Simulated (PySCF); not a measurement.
# How long does ωB97X take for C3H5O?

C3H5O (SMILES [CH-]=COC) has 9 atoms, and is taken here with a charge of −1 and with spin multiplicity 1. A run at the ωB97X-D3(BJ)/ma-def2-TZVP level (170 basis functions) took 5.0 s in PySCF, on 1 thread of an Arm Neoverse V1. Every run below took under a minute.

Neighbour distances: C–O 1.39 to 1.41 Å, C–C 1.34 Å, C–H 1.10 to 1.11 Å. Single points, computed with PySCF 2.14.0 (with in-house routines). Settings: density fitting. Each one ran with 1 thread of an Arm Neoverse V1.

| Method | Basis | Energy (hartree) | HOMO–LUMO gap (eV) | Wall time |
| --- | --- | --- | --- | --- |
| BLYP-D3(BJ) | ma-def2-TZVP (170 functions) | −192.48649 | 1.61 | 17 s |
| LC-ωPBE | 6-31G (46 functions) | −192.24029 | 11.91 | 2.9 s |
| ωB97X-D3(BJ) | ma-def2-TZVP (170 functions) | −192.61013 | 6.52 | 5.0 s |

No ratio to BLYP-D3(BJ)/ma-def2-TZVP is drawn for LC-ωPBE/6-31G or ωB97X-D3(BJ)/ma-def2-TZVP, since the runs differ in settings. The highest filled level lies above zero in at least one run, where the extra charge is then held only by the finite basis.

Times are wall-clock times, each measured once on a host shared with other jobs, which makes it rough. The results hold for the settings shown, and need not be converged.
